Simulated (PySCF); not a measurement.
# What B97-D and PBE0 cost for C13H4F3NS2Se

C13H4F3NS2Se (SMILES N#Cc1cc(-c2ccc(-c3cc(F)c(F)s3)[se]2)sc1F) has 24 atoms, and is taken here as neutral and with spin multiplicity 1. An NMR calculation at the PBE0/6-31G* level (314 basis functions) took 2.6 min in PySCF, on 1 thread of an Intel Xeon Platinum 8488C (Sapphire Rapids). Every run below took under five minutes.

Neighbour distances include: C–Se 1.88 Å, C–S 1.72 to 1.75 Å, C–F 1.33 to 1.34 Å, C–N 1.15 Å. NMR calculations, run with PySCF 2.14.0 (with in-house routines). Settings: 6-31G* (314 functions); density fitting. Hardware for each run: 1 thread of an Intel Xeon Platinum 8488C (Sapphire Rapids).

| Method | Mean C shielding (ppm) | Mean H shielding (ppm) | HOMO–LUMO gap (eV) | Wall time |
| --- | --- | --- | --- | --- |
| B97-D | 71.5 | 25.90 | 2.04 | 2.9 min |
| PBE0 | 70.5 | 25.45 | 3.49 | 2.6 min |

With matching settings and hardware, PBE0 took about 0.88 times as long as B97-D. A ratio under one can come from fewer iterations or a quieter host.

Each time is the wall time of a single run on a shared host, where other jobs can slow it. Results belong to these settings; their convergence is not shown here.
